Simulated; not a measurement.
# The cost of calculations on C3H6OS2

C3H6OS2 (SMILES O=S1CC(S)C1) has 12 atoms, and is taken here as neutral and with spin multiplicity 1. A run at the r²SCAN-D4/def2-SVP level (122 basis functions) took 2.9 s, on 2 threads of an Arm Neoverse V2. Every run below took under ten seconds.

Neighbour distances include: S–O 1.45 Å, C–S 1.83 to 1.87 Å, C–C 1.52 Å, S–H 1.33 Å. Single points, computed with an electronic-structure code. Hardware for each run: 2 threads of an Arm Neoverse V2.
- r²SCAN-D4 (def2-SVP, 122 functions; no search from other starts): 2.9 s; energy −988.90335 hartree
- HF (STO-3G, 44 functions): 0.22 s; energy −975.71739 hartree

No cost ratio is given, since the runs differ in settings.

The r²SCAN-D4/def2-SVP run was launched with `dft run input.yaml --threads 2 --pin off --max-ram 4350MiB --events-out events.jsonl --progress --plain --runs-dir runs`.

Times are wall-clock times, each measured once on a host shared with other jobs, which makes it rough. The program was a development build of December 2026, and later builds may differ in speed. Unless noted, its times include a search for a lower state from other starts. Results belong to these settings; their convergence is not shown here.
